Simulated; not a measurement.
How long does HSE06 take for Mg64O63F?

The system is a supercell of composition Mg64O63F with a charge of +1 per cell. A run at the HSE06 level (128 atoms, 1×1×1 shifted k mesh) finished in 66 s, on one NVIDIA GB300 GPU and 8 threads of an Arm Neoverse V2.

Cell: 128 atoms, edges of 11.920 Å, angles of 60°, 9.36 Å³ per atom. Single point with forces, populations and analysis of states, run with an electronic-structure code. Settings: plane waves to 420 eV with PAW; a 1×1×1 shifted k mesh; no spin polarisation; symmetry off. HSE06 took 66 s on one NVIDIA GB300 GPU and 8 threads of an Arm Neoverse V2. Result: gap 6.69 eV, largest force 0.060 eV/Å.

Starting cell: 128 atoms, edges of 11.920 Å, angles of 60°, 9.36 Å³ per atom. Its atoms' positions may differ from those above. Relaxation of the atoms, computed with an electronic-structure code. Further output: populations. Settings: plane waves to 420 eV with PAW; a 1×1×1 shifted k mesh; no spin polarisation; symmetry off. PBEsol took 12 s on one NVIDIA GB300 GPU and 8 threads of an Arm Neoverse V2. Result: gap 4.83 eV.

The HSE06 run was launched with:
    dft run in.yaml --threads 8 --pin off --max-ram 118750MiB --runs-dir r --events-out ev --progress --plain --backend cuda --devices 0,

Times are wall-clock times, each measured once on a host shared with other jobs, which makes it rough. Other jobs may have used the GPU too. The program was a development build of December 2026, and later builds may differ in speed. Gaps lie between the cell's highest filled and lowest empty level on the k mesh. The results hold for the settings shown, and need not be converged.
